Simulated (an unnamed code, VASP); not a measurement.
# What PBE and r²SCAN cost for SeO2

The system is a periodic cell of composition SeO2. A run at the r²SCAN level (24 atoms, 3×3×4 k mesh) finished in 2.8 min in the unnamed code, on 1 thread of an Arm Neoverse V1. Every run below took under ten minutes.

Cell: 24 atoms, space group Pbam, edges of 8.676, 8.773 and 5.208 Å, angles of 90°, 16.52 Å³ per atom. Single points with forces, stress, populations and field gradients, computed with the unnamed code. Settings: a 3×3×4 k mesh; no spin polarisation. Each run used 1 thread of an Arm Neoverse V1.
- PBE (plane waves to 420 eV with PAW): 86 s; gap 3.31 eV, pressure −0.8 GPa, largest force 0.341 eV/Å
- r²SCAN (plane waves to 500 eV with PAW): 2.8 min; gap 3.71 eV, pressure −5.5 GPa, largest force 1.088 eV/Å

No cost ratio is given, since the runs differ in settings.

The cell is the same as above. Single point with forces, stress and field gradients, run with VASP 6.6.1. Settings: plane waves to 520 eV with PAW (O, Se); a 3×3×4 k mesh; no spin polarisation; r²SCAN on one NVIDIA H100 GPU and 1 MPI rank on an AMD EPYC 7R13 (Zen 3). Result: gap 3.68 eV, pressure −4.9 GPa, largest force 0.761 eV/Å.

The forces show that the atoms are well away from equilibrium.

The r²SCAN (unnamed code) run was launched with `dft run input.yaml --threads 1 --pin off --max-ram 2560MiB --backend cpu --events-out ev --progress --plain --runs-dir out`.

Times are wall-clock times, each measured once on a shared host, where other jobs can slow it. The times of the unnamed code are those of a development build of December 2026. Gaps are read on the k mesh, which can miss the band edges. The results hold for the settings shown, and need not be converged.
